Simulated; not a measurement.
The cost of calculations on BSiH5OF

BSiH5OF (SMILES [OH2+]B[SiH2]F) has 9 atoms, and is taken here with a charge of +1 and with spin multiplicity 1. A geometry optimisation at the B3LYP-D4/def2-SVP level (85 basis functions) took 74 s, on 1 thread of an Intel Xeon at 2.5 GHz (Skylake/Cascade Lake). Every run below took under five minutes.

Neighbour distances at the start include: Si–F 1.65 Å, B–Si 2.02 Å, B–O 1.38 Å, Si–H 1.45 Å. Geometry optimisations, run with an electronic-structure code.

Method    Basis                    Energy (hartree)  Wall time  Hardware                                                Notes
LDA       def2-SVP (85 functions)  −489.28098        14 s       2 threads, Intel Xeon Platinum 8259CL (Cascade Lake)
PBE-D4    6-31G (50 functions)     −491.71338        9.9 s      1 thread, Intel Xeon 6975P-C (Granite Rapids)           no search from other starts
B3LYP-D4  def2-SVP (85 functions)  −491.96512        74 s       1 thread, Intel Xeon at 2.5 GHz (Skylake/Cascade Lake)

No ratio to PBE-D4/6-31G is drawn for B3LYP-D4/def2-SVP, since the runs differ in hardware and settings.

The B3LYP-D4/def2-SVP run was launched with:
    dft run input.yaml --threads 1 --pin off --max-ram 2048MiB --backend cpu --events-out ev --progress --plain --runs-dir out

Each time is the wall time of a single run on a shared host, where other jobs can slow it. The program was a development build of December 2026, and later builds may differ in speed. Unless noted, its times include a search for a lower state from other starts. Results belong to these settings; their convergence is not shown here.
